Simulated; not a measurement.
# What BLYP and ωB97X-V cost for Cd2O2

Cd2O2 has 4 atoms, and is taken here with a charge of +2 and with spin multiplicity 1. A run at the ωB97X-V/def2-TZVPD level (160 basis functions) took 27 s, on 4 threads of an Arm Neoverse V1. Every run below took under a minute.

Neighbour distances: Cd–Cd 2.81 Å, O–O 1.22 Å. No bond of normal length joins Cd2 and O2, which come within 2.67 Å. Single points, run with an electronic-structure code. Settings: core potential. Hardware for each run: 4 threads of an Arm Neoverse V1.

| Method | Basis | Energy (hartree) | Wall time | Notes |
| --- | --- | --- | --- | --- |
| BLYP-D4 | def2-SVPD (114 functions) | −484.84287 | 3.5 s |  |
| ωB97X-V | def2-TZVPD (160 functions) | −485.05205 | 27 s | also forces |

No ratio is drawn from the two times, since the runs differ in settings.

The ωB97X-V/def2-TZVPD run was launched with `dft run in.yaml --threads 4 --pin off --events-out ev --progress --plain --max-ram 3916MiB`.

Times are wall-clock times, each measured once on a host shared with other jobs, which makes it rough. The times of the program are those of a development build of December 2026. Unless noted, its times include a search for a lower state from other starts. Results belong to these settings; their convergence is not shown here.
